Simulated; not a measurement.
# The cost of calculations on Na7S3

Na7S3 has 10 atoms, and is taken here with a charge of +1 and with spin multiplicity 1. A run at the CCSD(T)/def2-SVP level (159 basis functions) needed 3.4 min, on 4 threads of an Arm Neoverse N1, building on an earlier run. Every run below took under five minutes.

Neighbour distances: Na–S 2.45 to 2.72 Å, Na–Na 3.04 to 3.22 Å. Single points, computed with an electronic-structure code. Settings: no search from other starts; started from an earlier run. Hardware for each run: 4 threads of an Arm Neoverse N1.

| Method | Basis | Energy (hartree) | Correlation energy (hartree) | HOMO–LUMO gap (eV) | Wall time | Notes |
| --- | --- | --- | --- | --- | --- | --- |
| LDA | def2-TZVP (335 functions) | −2320.88044 | – | 1.21 | 8.5 s |  |
| PBE-D4 | def2-TZVP (335 functions) | −2329.57844 | – | 1.10 | 17 s | also forces |
| r²SCAN-D4 | def2-TZVP (335 functions) | −2330.62015 | – | 1.77 | 36 s |  |
| HF | def2-TZVP (335 functions) | −2325.85567 | – | 6.24 | 26 s |  |
| BHLYP-D4 | def2-TZVP (335 functions) | −2330.85779 | – | 3.79 | 37 s |  |
| PBE0-D4 | def2-TZVP (335 functions) | −2329.77909 | – | 2.59 | 34 s |  |
| MP2 | def2-TZVP (335 functions) | −2327.59282 | −1.73706 | – | 30 s | 22 frozen orbitals |
| CCSD(T) | def2-SVP (159 functions) | −2325.55713 | −0.49013 | – | 3.4 min | 22 frozen orbitals |

No ratio to PBE-D4/def2-TZVP is drawn for the higher levels, since the runs differ in settings.

The CCSD(T)/def2-SVP run was launched with `dft run in.yaml --threads 4 --pin off --events-out ev --progress --plain --max-ram 4787MiB`.

Each time is the wall time of a single run on a shared host, where other jobs can slow it. The program was a development build of December 2026, and later builds may differ in speed. Results belong to these settings; their convergence is not shown here.
